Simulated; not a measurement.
# How long does B3LYP take for CH9AlSi?

CH9AlSi has 12 atoms, and is taken here as neutral and with spin multiplicity 1. A geometry optimisation at the B3LYP-D4/6-31G* level (71 basis functions) finished in 60 s, on 1 thread of an Arm Neoverse V1. Every run below took under five minutes.

Neighbour distances at the start: Al–Si 2.35 Å, Si–H 1.49 to 1.50 Å, Al–H 1.59 Å, C–H 1.09 to 1.10 Å. No bond of normal length joins AlSiH5 and CH4, which come within 2.29 Å. Geometry optimisation, computed with an electronic-structure code. Settings: 6-31G* (71 functions). B3LYP-D4 took 60 s on 1 thread of an Arm Neoverse V1. Result: energy −575.43705 hartree, dipole 1.19 D.

Neighbour distances at the start: Al–Si 2.35 Å, Si–H 1.51 Å, Al–H 1.61 Å, C–H 1.10 to 1.11 Å. No bond of normal length joins AlSiH5 and CH4, which come within 2.28 Å. Geometry optimisation, run with an electronic-structure code. Settings: 6-31G* (71 functions). PBE-D4 took 24 s on 1 thread of an Arm Neoverse V2. Result: energy −575.00841 hartree, dipole 1.73 D.

The B3LYP-D4 run was launched with `dft run input.yaml --threads 1 --pin off --max-ram 2048MiB --backend cpu --events-out ev --progress --plain --runs-dir out`.

Each time is the wall time of a single run on a shared host, where other jobs can slow it. The program was a development build of December 2026, and later builds may differ in speed. Unless noted, its times include a search for a lower state from other starts. Results belong to these settings; their convergence is not shown here.
